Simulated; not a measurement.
# What HF and r²SCAN cost for C5H6Cl2

C5H6Cl2 (SMILES CC1=CCC1(Cl)Cl) has 13 atoms, and is taken here as neutral and with spin multiplicity 1. A run at the r²SCAN-D4/def2-SVP level (136 basis functions) finished in 2.1 s, on 4 threads of an Arm Neoverse V1. Every run below took under ten seconds.

Neighbour distances: C–Cl 1.77 Å, C–C 1.34 to 1.55 Å, C–H 1.07 to 1.09 Å. Single points, computed with an electronic-structure code. Each run used 4 threads of an Arm Neoverse V1.
- r²SCAN-D4 (def2-SVP, 136 functions; no search from other starts): 2.1 s; energy −1113.88767 hartree
- HF (STO-3G, 49 functions): 0.20 s; energy −1099.62603 hartree

No cost ratio is given, since the runs differ in settings.

The r²SCAN-D4/def2-SVP run was launched with `dft run input.yaml --threads 4 --pin off --max-ram 7830MiB --events-out events.jsonl --progress --plain --runs-dir runs`.

Times are wall-clock times, each measured once on a host shared with other jobs, which makes it rough. The times of the program are those of a development build of December 2026. Unless noted, its times include a search for a lower state from other starts. Results belong to these settings; their convergence is not shown here.
